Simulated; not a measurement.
How long does RPA@PBE take for Pd2Au2?

Pd2Au2 has 4 atoms, and is taken here as neutral and with spin multiplicity 5, which need not be its ground state. A run at the RPA@PBE/def2-TZVP level (160 basis functions) finished in 9.0 s, on 4 threads of an Arm Neoverse V2, building on an earlier run. Every run below took under a minute.

Neighbour distances: Au–Au 2.94 Å, Pd–Au 2.70 Å, Pd–Pd 2.50 Å. Single points, run with an electronic-structure code. Settings: def2-TZVP (160 functions); unrestricted; no search from other starts; core potential; started from an earlier run. Each one ran with 4 threads of an Arm Neoverse V2.

Method      Energy (hartree)  Correlation energy (hartree)  Wall time  Notes
LDA         −526.48981        –                             2.3 s
PBE-D4      −527.43843        –                             4.4 s
r²SCAN-D4   −527.50902        –                             11 s
HF          −523.67309        –                             33 s
PBE0-D4     −527.24935        –                             12 s
r²SCANh-D4  −527.40890        –                             33 s
B2PLYP      −526.57784        –                             37 s       no frozen orbitals
MP2         −525.45009        −1.77700                      35 s       no frozen orbitals
RPA@PBE     −525.92262        −2.44335                      9.0 s      no frozen orbitals

No ratio to PBE-D4 is drawn for the higher levels, because of a start from an earlier run.

The RPA@PBE run was launched with:
    dft run in.yaml --threads 4 --pin off --events-out ev --progress --plain --max-ram 3916MiB

Each time is the wall time of a single run on a host shared with other jobs, which makes it rough. The times of the program are those of a development build of December 2026. The results hold for the settings shown, and need not be converged.
